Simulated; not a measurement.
How long does CCSD(T) take for SiPHF2?

SiPHF2 (SMILES F[SiH]=PF) has 5 atoms, and is taken here as neutral and with spin multiplicity 1. A run at the CCSD(T)/def2-TZVPP level (160 basis functions) took 28 s, on 2 threads of an Arm Neoverse V2.

Neighbour distances: Si–P 2.11 Å, P–F 1.66 Å, Si–F 1.62 Å, Si–H 1.48 Å. Single points, run with an electronic-structure code. Each one ran with 2 threads of an Arm Neoverse V2.

Method   Basis                       Energy (hartree)  Correlation energy (hartree)  HOMO–LUMO gap (eV)  Dipole (D)  Wall time  Notes
PBE0     def2-TZVPD (175 functions)  −830.83635        –                             4.60                1.57        3.6 s      also forces
CCSD(T)  def2-TZVPP (160 functions)  −830.07255        −0.80343                      –                   –           28 s       12 frozen orbitals

No ratio is drawn from the two times, since the runs differ in settings.

Another geometry was used too. Neighbour distances: Si–P 2.10 Å, P–F 1.67 Å, Si–F 1.61 Å, Si–H 1.45 Å. Single point, run with an electronic-structure code. Settings: def2-SVP (69 functions); no search from other starts. r²SCAN-D4 took 0.93 s on 2 threads of an Arm Neoverse V2. Result: energy −830.65202 hartree, HOMO–LUMO gap 3.26 eV.

The CCSD(T)/def2-TZVPP run was launched with:
    dft run input.yaml --threads 2 --pin off --max-ram 4350MiB --events-out events.jsonl --progress --plain --runs-dir runs

Times are wall-clock times, each measured once on a host shared with other jobs, which makes it rough. The program was a development build of December 2026, and later builds may differ in speed. Unless noted, its times include a search for a lower state from other starts. Results belong to these settings; their convergence is not shown here.
